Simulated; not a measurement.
# How long does CCSD(T) take for CI4?

CI4 has 5 atoms, and is taken here with a charge of +1 and with spin multiplicity 2. A run at the CCSD(T)/def2-TZVPP level (231 basis functions) needed 2.1 min, on one NVIDIA H100 GPU and 2 threads of an AMD EPYC 7R13 (Zen 3). Every run below took under ten minutes.

Neighbour distances: C–I 2.15 Å. Single points, run with an electronic-structure code. Settings: unrestricted; core potential.

| Method | Basis | Energy (hartree) | Correlation energy (hartree) | Wall time | Hardware | Notes |
| --- | --- | --- | --- | --- | --- | --- |
| PBE-D4 | def2-TZVPP (231 functions) | −1228.53404 | – | 55 s | 2 threads, AMD EPYC 7R13 (Zen 3) |  |
| r²SCAN-D4 | def2-TZVPP (231 functions) | −1229.04405 | – | 2.5 min | 2 threads, AMD EPYC 7R13 (Zen 3) |  |
| B3LYP-D4 | def2-TZVPP (231 functions) | −1228.98813 | – | 3.3 min | 2 threads, AMD EPYC 7R13 (Zen 3) |  |
| PBE0-D4 | def2-TZVPP (231 functions) | −1228.61021 | – | 3.0 min | 2 threads, AMD EPYC 7R13 (Zen 3) |  |
| B2PLYP | def2-TZVPP (231 functions) | −1227.88987 | – | 8.7 min | 2 threads, AMD EPYC 7R13 (Zen 3) | 17 frozen orbitals |
| MP2 | def2-QZVPP (385 functions) | −1226.98662 | −2.83898 | 1.8 min | 1 × NVIDIA H100 + 2 threads, AMD EPYC 7R13 (Zen 3) | 17 frozen orbitals |
| CCSD(T) | def2-TZVPP (231 functions) | −1226.22287 | −2.08311 | 2.1 min | 1 × NVIDIA H100 + 2 threads, AMD EPYC 7R13 (Zen 3) | 17 frozen orbitals |

No ratio to PBE-D4/def2-TZVPP is drawn for the higher levels, because of different hardware or settings or searches for a lower state.

Another geometry was used too. Neighbour distances: I–I 3.37 Å, C–I 2.06 Å. The geometry need not be a minimum. Single point, computed with an electronic-structure code. Settings: def2-TZVPD (273 functions); restricted open-shell; core potential. RPA@HF (17 frozen orbitals) took 2.3 min on one NVIDIA H100 GPU and 2 threads of an AMD EPYC 7R13 (Zen 3). Result: energy −1226.21903 hartree, correlation energy −2.09519 hartree.

The CCSD(T)/def2-TZVPP run was launched with `dft run in.yaml --threads 2 --pin off --events-out ev --progress --plain --max-ram 32768MiB --backend cuda --devices 0, --max-vram 18GiB`.

Each time is the wall time of a single run on a host shared with other jobs, which makes it rough. Other jobs may have used the GPU too. The program was a development build of December 2026, and later builds may differ in speed. Unless noted, its times include a search for a lower state from other starts. Results belong to these settings; their convergence is not shown here.
